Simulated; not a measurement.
# Hf4Si4 at 4 levels of theory: results, times and hardware

Hf4Si4 has 8 atoms, and is taken here as neutral and with spin multiplicity 5, which need not be its ground state. A run at the B2PLYP/def2-TZVP level (308 basis functions) needed 93 s, on 4 threads of an Arm Neoverse V1, building on an earlier run. Every run below took under five minutes.

Neighbour distances: Hf–Hf 2.82 to 3.32 Å, Hf–Si 2.61 to 3.06 Å, Si–Si 2.40 to 2.53 Å. Single points, computed with an electronic-structure code. Settings: def2-TZVP (308 functions); unrestricted; no search from other starts; core potential; started from an earlier run. Each run used 4 threads of an Arm Neoverse V1.
- PBE-D4: 25 s; energy −1349.54994 hartree
- r²SCAN-D4: 2.6 min; energy −1349.97615 hartree
- PBE0-D4: 81 s; energy −1349.46825 hartree
- B2PLYP (20 frozen orbitals): 93 s; energy −1349.04810 hartree

No ratio to PBE-D4 is drawn for r²SCAN-D4, PBE0-D4 or B2PLYP, because of a start from an earlier run. ⟨S²⟩ of the unrestricted determinant reaches 6.17, against 6.00 for a pure spin state.

The B2PLYP run was launched with `dft run in.yaml --threads 4 --pin off --events-out ev --progress --plain --max-ram 6963MiB`.

Times are wall-clock times, each measured once on a host shared with other jobs, which makes it rough. The program was a development build of December 2026, and later builds may differ in speed. The results hold for the settings shown, and need not be converged.
